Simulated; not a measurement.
# How long does r²SCAN take for Yb2Mo2O7?

The system is a periodic cell of composition Yb2Mo2O7. A relaxation of the atoms at the r²SCAN level (22 atoms, 4×4×4 k mesh) finished in 4.8 min, on 8 threads of an Arm Neoverse N1. Every run below took under five minutes.

Starting cell: 22 atoms, space group Fd-3m, edges of 7.335 Å, angles of 60°, 12.69 Å³ per atom. Relaxation of the atoms, run with an electronic-structure code. Further output: populations. Settings: plane waves to 500 eV with PAW; a 4×4×4 k mesh; spin-polarised. r²SCAN took 4.8 min on 8 threads of an Arm Neoverse N1. Result: no gap, net moment 4.00 μB.

Starting cell: 22 atoms, space group Fd-3m, edges of 7.174 Å, angles of 60°, 11.87 Å³ per atom. Relaxation of the atoms, computed with an electronic-structure code. Further output: populations. Settings: plane waves to 420 eV with PAW; a 4×4×4 k mesh; spin-polarised; started from an earlier run. PBE+U (U = 6 eV on Yb, 4.4 eV on Mo) took 41 s on 8 threads of an AMD EPYC 9R45 (Zen 5). Result: gap 0.15 eV, net moment 12.00 μB.

The r²SCAN run was launched with `dft run input.yaml --threads 8 --pin off --max-ram 22528MiB --backend cpu --events-out ev --progress --plain --runs-dir out`.

Times are wall-clock times, each measured once on a shared host, where other jobs can slow it. The times of the program are those of a development build of December 2026. With spin, its times can include a search for a lower state. Gaps are read on the k mesh, which can miss the band edges. The results hold for the settings shown, and need not be converged.
